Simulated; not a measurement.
# How long does CCSD(T) take for CH6GaNO?

CH6GaNO has 10 atoms, and is taken here as neutral and with spin multiplicity 1. A run at the CCSD(T)/def2-TZVPP level (225 basis functions) took 3.2 min, on 4 threads of an Intel Xeon at 2.5 GHz. Every run below took under five minutes.

Neighbour distances include: Ga–O 1.67 Å, Ga–N 2.17 Å, C–N 1.46 Å, Ga–H 1.54 Å. The geometry need not be a minimum. Single points, run with an electronic-structure code. Each run used 4 threads of an Intel Xeon at 2.5 GHz.

| Method | Basis | Energy (hartree) | Correlation energy (hartree) | HOMO–LUMO gap (eV) | Wall time | Notes |
| --- | --- | --- | --- | --- | --- | --- |
| LDA | def2-TZVPP (225 functions) | −2092.19688 | – | – | 5.5 s |  |
| PBE-D4 | def2-TZVPP (225 functions) | −2096.11815 | – | – | 7.0 s |  |
| B97M-V | def2-TZVPP (225 functions) | −2096.20155 | – | – | 17 s |  |
| r²SCAN-D4 | def2-TZVPP (225 functions) | −2096.50213 | – | – | 9.1 s |  |
| HF | STO-3G (39 functions) | −2069.31243 | – | – | 1.5 s |  |
| B3LYP-D4 | def2-TZVPP (225 functions) | −2096.67121 | – | – | 11 s |  |
| PBE0-D4 | def2-TZVPP (225 functions) | −2096.15625 | – | 5.73 | 8.0 s |  |
| ωB97M-V | def2-TZVPP (225 functions) | −2096.42173 | – | – | 25 s |  |
| PBE-QIDH | def2-TZVPP (225 functions) | −2095.79245 | – | – | 20 s | 12 frozen orbitals |
| MP2 | def2-QZVPP (440 functions) | −2095.18943 | −1.18304 | – | 72 s | 12 frozen orbitals |
| RPA@PBE | def2-TZVPP (225 functions) | −2095.28438 | −1.39954 | – | 28 s | 12 frozen orbitals |
| CCSD(T) | def2-TZVPP (225 functions) | −2094.89553 | −0.93902 | – | 3.2 min | 12 frozen orbitals |

On like hardware and at like settings, PBE0-D4/def2-TZVPP took about 0.48 times as long as B97M-V/def2-TZVPP, PBE-QIDH/def2-TZVPP about 1.2 times and CCSD(T)/def2-TZVPP about 12 times. A ratio under one can come from fewer iterations or a quieter host. No ratio to B97M-V/def2-TZVPP is drawn for the other higher levels, because of different settings or possibly different loads on the hosts.

The CCSD(T)/def2-TZVPP run was launched with `dft run in.yaml --threads 4 --pin off --events-out ev --progress --plain --max-ram 9574MiB`.

Times are wall-clock times, each measured once on a host shared with other jobs, which makes it rough. The times of the program are those of a development build of December 2026. Unless noted, its times include a search for a lower state from other starts. Results belong to these settings; their convergence is not shown here.
